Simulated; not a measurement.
# The cost of calculations on C4H12BN

C4H12BN has 18 atoms, and is taken here with a charge of +1 and with spin multiplicity 2. A run at the HSE06/x2c-TZVPPall level (354 basis functions) took 17 s, on 4 threads of an Arm Neoverse V2. Every run below took under a minute.

Neighbour distances include: C–N 1.45 to 1.47 Å, B–N 1.39 Å, C–C 1.52 Å, C–H 1.09 to 1.10 Å. Single points, computed with an electronic-structure code. Each run used 4 threads of an Arm Neoverse V2.

| Method | Basis | Energy (hartree) | Wall time | Notes |
| --- | --- | --- | --- | --- |
| SVWN5 | 6-31G (78 functions) | −236.61660 | 1.7 s | unrestricted; also forces |
| HSE06 | x2c-TZVPPall (354 functions) | −238.80242 | 17 s | restricted open-shell |
| LC-ωPBE | pcseg-2 (348 functions) | −238.86802 | 12 s | restricted open-shell; also forces |

No ratio to SVWN5/6-31G is drawn for HSE06/x2c-TZVPPall or LC-ωPBE/pcseg-2, since the runs differ in settings.

The HSE06/x2c-TZVPPall run was launched with `dft run in.yaml --threads 4 --pin off --events-out ev --progress --plain --max-ram 11315MiB`.

Each time is the wall time of a single run on a shared host, where other jobs can slow it. The program was a development build of December 2026, and later builds may differ in speed. Unless noted, its times include a search for a lower state from other starts. Results belong to these settings; their convergence is not shown here.
